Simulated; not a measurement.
# What PBE and MP2 cost for Si32H38

Si32H38 has 70 atoms, and is taken here as neutral and with spin multiplicity 1. A run at the MP2/def2-SVP level (766 basis functions) finished in 7.5 s, on one NVIDIA H100 GPU and 11 threads of an AMD EPYC 7R13 (Zen 3), building on an earlier run. Every run below took under a minute.

Neighbour distances: Si–Si 2.35 to 2.37 Å, Si–H 1.51 Å. Single points, computed with an electronic-structure code. Settings: no search from other starts. Each run used one NVIDIA H100 GPU and 11 threads of an AMD EPYC 7R13 (Zen 3).
- PBE-D4 (def2-TZVP, 1412 functions; density fitting; started from an earlier run): 7.5 s; energy −9282.79607 hartree, HOMO–LUMO gap 3.23 eV
- r²SCAN-D4 (def2-TZVP, 1412 functions; density fitting; started from an earlier run): 9.0 s; energy −9286.61546 hartree, HOMO–LUMO gap 3.53 eV
- HF (6-31G, 492 functions; density fitting): 2.6 s; energy −9266.68518 hartree, HOMO–LUMO gap 9.85 eV
- B3LYP-D4 (6-31G, 492 functions; density fitting): 3.7 s; energy −9286.68076 hartree, HOMO–LUMO gap 5.04 eV
- PBE0-D4 (def2-TZVP, 1412 functions; density fitting; started from an earlier run; also forces): 15 s; energy −9283.70547 hartree, HOMO–LUMO gap 4.76 eV, dipole 0.08 D
- MP2 (def2-SVP, 766 functions; 160 frozen orbitals; started from an earlier run): 7.5 s; energy −9268.46893 hartree, correlation energy −3.12221 hartree

No ratio to PBE-D4/def2-TZVP is drawn for the higher levels, because of different settings or a start from an earlier run.

The MP2/def2-SVP run was launched with `dft run in.yaml --threads 11 --pin off --events-out ev --progress --plain --max-ram 110592MiB --backend cuda --devices 0, --max-vram 75GiB`.

Times are wall-clock times, each measured once on a shared host, where other jobs can slow it. The program was a development build of December 2026, and later builds may differ in speed. The results hold for the settings shown, and need not be converged.
